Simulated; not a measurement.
# YCuS3: results and run times by method

The system is a crystal of composition YCuS3. A run at the r²SCAN level (10 atoms, 12×12×4 k mesh) took 34 s, on 1 thread of an AMD EPYC 9R45 (Zen 5). Every run below took under a minute.

Cell: 10 atoms, space group P6_3/mmc, edges of 4.252, 4.252 and 13.764 Å, angles of 90°, 90° and 120°, 21.55 Å³ per atom. Single points with forces and stress, computed with an electronic-structure code. Settings: no spin polarisation. Each run used 1 thread of an AMD EPYC 9R45 (Zen 5).
- PBE (plane waves to 420 eV with PAW; 6×6×2 mesh): 5.2 s; no gap, pressure 0.1 GPa, largest force 0.011 eV/Å
- r²SCAN (plane waves to 500 eV with PAW; 12×12×4 mesh): 34 s; no gap, pressure −0.9 GPa, largest force 0.145 eV/Å

No ratio is drawn from the two times, since the runs differ in settings.

The r²SCAN run was launched with `dft run input.yaml --threads 1 --pin off --max-ram 2560MiB --backend cpu --events-out ev --progress --plain --runs-dir out`.

Each time is the wall time of a single run on a shared host, where other jobs can slow it. The times of the program are those of a development build of December 2026. The results hold for the settings shown, and need not be converged.
